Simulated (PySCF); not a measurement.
# The cost of calculations on C5H4N

C5H4N (SMILES C1=CC=C[N-]C=1) has 10 atoms, and is taken here with a charge of −1 and with spin multiplicity 1. A run at the PBE0-D3(BJ)/ma-def2-TZVP level (234 basis functions) needed 8.8 s in PySCF, on 1 thread of an AMD EPYC 7B13 (Zen 3). Every run below took under a minute.

Neighbour distances: C–N 1.33 to 1.35 Å, C–C 1.39 to 1.42 Å, C–H 1.10 Å. Single points, computed with PySCF 2.14.0 (with in-house routines). Settings: ma-def2-TZVP (234 functions); density fitting. Each run used 1 thread of an AMD EPYC 7B13 (Zen 3).
- BLYP-D3(BJ): 25 s; energy −247.66476 hartree, HOMO–LUMO gap 1.44 eV
- PBE-D3(BJ): 26 s; energy −247.43278 hartree, HOMO–LUMO gap 1.52 eV
- M06-L: 37 s; energy −247.69023 hartree, HOMO–LUMO gap 1.80 eV
- PBE0-D3(BJ): 8.8 s; energy −247.44237 hartree, HOMO–LUMO gap 3.10 eV

At the same numerical settings on the same kind of machine, PBE0-D3(BJ) took about 0.34 times as long as PBE-D3(BJ). A ratio under one can come from fewer iterations or a quieter host. No ratio to PBE-D3(BJ) is drawn for M06-L, since the runs differ in settings. The highest filled level lies above zero in at least one run, where the extra charge is then held only by the finite basis.

Times are wall-clock times, each measured once on a shared host, where other jobs can slow it. Results belong to these settings; their convergence is not shown here.
